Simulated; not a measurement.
# Timings for Si7O15Cl: PBE, HSE06 and more

The system is a supercell of composition Si7O15Cl with a charge of −2 per cell. A run at the HSE06 level (23 atoms, 1×1×1 shifted k mesh) took 75 s, on 8 threads of an Arm Neoverse V2, building on an earlier run. Every run below took under five minutes.

Cell: 23 atoms, edges of 8.726, 8.726 and 7.186 Å, angles of 65.7°, 65.7° and 48.6°, 15.93 Å³ per atom. Single points with forces, computed with an electronic-structure code. Settings: a 1×1×1 shifted k mesh; spin-polarised; total moment held. Each one ran with 8 threads of an Arm Neoverse V2.
- PBE (plane waves to 550 eV with PAW (an earlier set)): 6.1 s; gap 0.16 eV, largest force 0.022 eV/Å, net moment 1.00 μB
- r²SCAN (plane waves to 500 eV with PAW (an earlier set)): 7.0 s; gap 0.20 eV, largest force 0.609 eV/Å, net moment 1.00 μB
- HSE06 (plane waves to 420 eV with PAW (an earlier set); started from an earlier run; also populations, field gradients and analysis of states): 75 s; gap 0.62 eV, largest force 0.906 eV/Å, net moment 1.00 μB

No ratio to PBE is drawn for r²SCAN or HSE06, since the runs differ in settings. At one k point in this cell, the results of HSE06 may be off.

The HSE06 run was launched with `dft run input.yaml --threads 8 --pin off --max-ram 19783MiB --backend cpu --events-out ev --progress --plain --runs-dir out`.

Times are wall-clock times, each measured once on a shared host, where other jobs can slow it. The program was a development build of December 2026, and later builds may differ in speed. With spin, its times can include a search for a lower state. Gaps lie between the cell's highest filled and lowest empty level on the k mesh. The 1×1×1 mesh is coarse, and a denser one would cost more. Results belong to these settings; their convergence is not shown here.
